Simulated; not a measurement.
# Cr5O15: results and run times by method

Cr5O15 has 20 atoms, and is taken here as neutral and with spin multiplicity 1. A run at the RPA@PBE/def2-SVP level (365 basis functions) finished in 36 s, on one NVIDIA H100 GPU and 2 threads of an AMD EPYC 7R13 (Zen 3), building on an earlier run. Every run below took under a minute.

Neighbour distances: Cr–Cr 2.42 to 3.28 Å, Cr–O 1.54 to 1.98 Å, O–O 1.38 to 1.44 Å. Single points, run with an electronic-structure code. Settings: no search from other starts. Each one ran with one NVIDIA H100 GPU and 2 threads of an AMD EPYC 7R13 (Zen 3).

| Method | Basis | Energy (hartree) | Correlation energy (hartree) | HOMO–LUMO gap (eV) | Wall time | Notes |
| --- | --- | --- | --- | --- | --- | --- |
| PBE-D4 | def2-SVP (365 functions) | −6347.27255 | – | 0.04 | 6.0 s | started from an earlier run |
| r²SCAN-D4 | def2-TZVP (690 functions) | −6350.84348 | – | 0.08 | 11 s | density fitting; started from an earlier run |
| HF | STO-3G (165 functions) | −6269.53740 | – | 4.57 | 4.2 s |  |
| PBE0-D4 | def2-SVP (365 functions) | −6346.74577 | – | 1.53 | 9.0 s | started from an earlier run |
| MP2 | def2-SVP (365 functions) | −6341.96652 | −5.66141 | – | 33 s | 40 frozen orbitals; started from an earlier run |
| RPA@PBE | def2-SVP (365 functions) | −6343.61525 | −8.07423 | – | 36 s | 40 frozen orbitals; started from an earlier run |

No ratio to PBE-D4/def2-SVP is drawn for the higher levels, because of different settings or a start from an earlier run.

The RPA@PBE/def2-SVP run was launched with `dft run in.yaml --threads 2 --pin off --events-out ev --progress --plain --max-ram 22528MiB --backend cuda --devices 0, --max-vram 18GiB`.

Times are wall-clock times, each measured once on a host shared with other jobs, which makes it rough. Other jobs may have used the GPU too. The times of the program are those of a development build of December 2026. Results belong to these settings; their convergence is not shown here.
